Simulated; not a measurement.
# Timings for C2H5MgSi: HF and r²SCAN

C2H5MgSi (SMILES [CH2]1C[SiH+][Mg]1) has 9 atoms, and is taken here with a charge of +1 and with spin multiplicity 1. A run at the r²SCAN-D4/def2-SVP level (89 basis functions) needed 1.8 s, on 2 threads of an Arm Neoverse V2. Every run below took under ten seconds.

Neighbour distances include: Mg–Si 2.71 Å, Si–C 1.94 Å, Mg–C 2.13 Å, C–C 1.51 Å. Single points, run with an electronic-structure code. Each one ran with 2 threads of an Arm Neoverse V2.

| Method | Basis | Energy (hartree) | Wall time | Notes |
| --- | --- | --- | --- | --- |
| r²SCAN-D4 | def2-SVP (89 functions) | −568.13363 | 1.8 s | no search from other starts |
| HF | STO-3G (33 functions) | −560.24219 | 0.12 s |  |

No cost ratio is given, since the runs differ in settings.

The r²SCAN-D4/def2-SVP run was launched with `dft run input.yaml --threads 2 --pin off --max-ram 4350MiB --events-out events.jsonl --progress --plain --runs-dir runs`.

Times are wall-clock times, each measured once on a host shared with other jobs, which makes it rough. The times of the program are those of a development build of December 2026. Unless noted, its times include a search for a lower state from other starts. Results belong to these settings; their convergence is not shown here.
